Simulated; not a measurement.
# How long does CCSD(T) take for Zn2OF2?

Zn2OF2 has 5 atoms, and is taken here as neutral and with spin multiplicity 1. A run at the CCSD(T)/def2-SVP level (104 basis functions) needed 3.1 s, on 4 threads of an Arm Neoverse V2, building on an earlier run.

Neighbour distances: Zn–F 1.74 Å, Zn–O 1.75 Å. Single points, run with an electronic-structure code. Settings: no search from other starts. Each run used 4 threads of an Arm Neoverse V2.

| Method | Basis | Energy (hartree) | Correlation energy (hartree) | HOMO–LUMO gap (eV) | Dipole (D) | Wall time | Notes |
| --- | --- | --- | --- | --- | --- | --- | --- |
| BLYP-D4 | def2-TZVP (189 functions) | −3834.09274 | – | 4.08 | – | 1.8 s | started from an earlier run |
| PBE-D4 | def2-TZVP (189 functions) | −3833.13445 | – | 4.17 | 0.74 | 2.0 s | started from an earlier run; also forces |
| B97M-V | def2-TZVP (189 functions) | −3833.11639 | – | 4.57 | – | 6.5 s | started from an earlier run |
| r²SCAN-D4 | def2-TZVP (189 functions) | −3833.78543 | – | 4.75 | – | 3.9 s | started from an earlier run |
| HF | 6-31G (81 functions) | −3828.78215 | – | 13.20 | – | 0.45 s |  |
| PBE0-D4 | def2-TZVP (189 functions) | −3833.15732 | – | 6.69 | – | 3.2 s | started from an earlier run |
| r²SCAN0-D4 | def2-TZVP (189 functions) | −3833.66244 | – | 7.09 | – | 5.5 s | started from an earlier run |
| ωB97M-V | def2-TZVP (189 functions) | −3833.66954 | – | 10.87 | – | 8.0 s | started from an earlier run |
| B2PLYP | def2-TZVP (189 functions) | −3833.17843 | – | – | – | 4.9 s | 21 frozen orbitals; started from an earlier run |
| MP2 | def2-TZVP (189 functions) | −3831.15325 | −1.59191 | – | – | 2.6 s | 21 frozen orbitals; started from an earlier run |
| RPA@PBE | def2-TZVP (189 functions) | −3831.57469 | −2.13872 | – | – | 3.9 s | 21 frozen orbitals; started from an earlier run |
| CCSD(T) | def2-SVP (104 functions) | −3829.85736 | −1.14332 | – | – | 3.1 s | 21 frozen orbitals; started from an earlier run |

No ratio to PBE-D4/def2-TZVP is drawn for the higher levels, since the runs differ in settings.

The CCSD(T)/def2-SVP run was launched with `dft run in.yaml --threads 4 --pin off --events-out ev --progress --plain --max-ram 3916MiB`.

Times are wall-clock times, each measured once on a host shared with other jobs, which makes it rough. The program was a development build of December 2026, and later builds may differ in speed. Results belong to these settings; their convergence is not shown here.
